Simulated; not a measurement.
# How long does CCSD(T) take for CH4FSi?

CH4FSi has 7 atoms, and is taken here with a charge of −1 and with spin multiplicity 1. A run at the CCSD(T)/def2-TZVPPD level (193 basis functions) took 53 s, on 2 threads of an Arm Neoverse V2.

Neighbour distances: Si–C 1.77 Å, Si–H 1.55 Å, F–H 0.98 Å, C–H 1.09 Å. No bond of normal length joins CH3Si and HF, which come within 1.83 Å. Single points, computed with an electronic-structure code. Settings: def2-TZVPPD (193 functions). Each run used 2 threads of an Arm Neoverse V2.

| Method | Energy (hartree) | Correlation energy (hartree) | HOMO–LUMO gap (eV) | Wall time | Notes |
| --- | --- | --- | --- | --- | --- |
| PBE-D4 | −429.61390 | – | – | 2.0 s |  |
| r²SCAN-D4 | −429.81112 | – | – | 7.0 s |  |
| B3LYP-D4 | −429.94532 | – | – | 3.5 s |  |
| PBE0-D4 | −429.64002 | – | 4.57 | 3.5 s |  |
| ωB97M-V | −429.83197 | – | – | 8.5 s |  |
| CCSD(T) | −429.22518 | −0.63873 | – | 53 s | 7 frozen orbitals |

At the same numerical settings on the same kind of machine, r²SCAN-D4 took about 3.5 times as long as PBE-D4, ωB97M-V about 4.2 times and CCSD(T) about 26 times.

The CCSD(T) run was launched with `dft run in.yaml --threads 2 --pin off --events-out ev --progress --plain --max-ram 4352MiB`.

Times are wall-clock times, each measured once on a host shared with other jobs, which makes it rough. The program was a development build of December 2026, and later builds may differ in speed. Unless noted, its times include a search for a lower state from other starts. Results belong to these settings; their convergence is not shown here.
